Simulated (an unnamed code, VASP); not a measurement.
# How long does r²SCAN take for BeSiSb2?

The system is a crystal of composition BeSiSb2. A relaxation of cell and atoms at the r²SCAN+rVV10 level (8 atoms, 6×4×4 k mesh) needed 90 s in the unnamed code, on 4 threads of an Arm Neoverse V1.

Starting cell: 8 atoms, space group Pmc2_1, edges of 4.082, 7.026 and 6.712 Å, angles of 90°, 24.06 Å³ per atom. Relaxation of cell and atoms, run with the unnamed code. Settings: plane waves to 500 eV with PAW; a 6×4×4 k mesh; no spin polarisation. r²SCAN+rVV10 took 90 s on 4 threads of an Arm Neoverse V1. Result: relaxed volume 24.29 Å³/atom, gap 0.20 eV.

The cell is the same as at the start above. Single point with forces and stress, computed with VASP 6.6.1. Settings: plane waves to 600 eV with PAW (Be, Sb, Si); a 6×4×4 k mesh; no spin polarisation; PBEsol, with 1 MPI rank on an AMD EPYC (Zen 5). Result: no gap, pressure 0.4 GPa, largest force 0.035 eV/Å.

The r²SCAN+rVV10 run was launched with `dft run input.yaml --threads 4 --pin off --max-ram 4608MiB --backend cpu --events-out ev --progress --plain --runs-dir out`.

Each time is the wall time of a single run on a host shared with other jobs, which makes it rough. The times of the unnamed code are those of a development build of December 2026. Gaps are read on the k mesh, which can miss the band edges. Results belong to these settings; their convergence is not shown here.
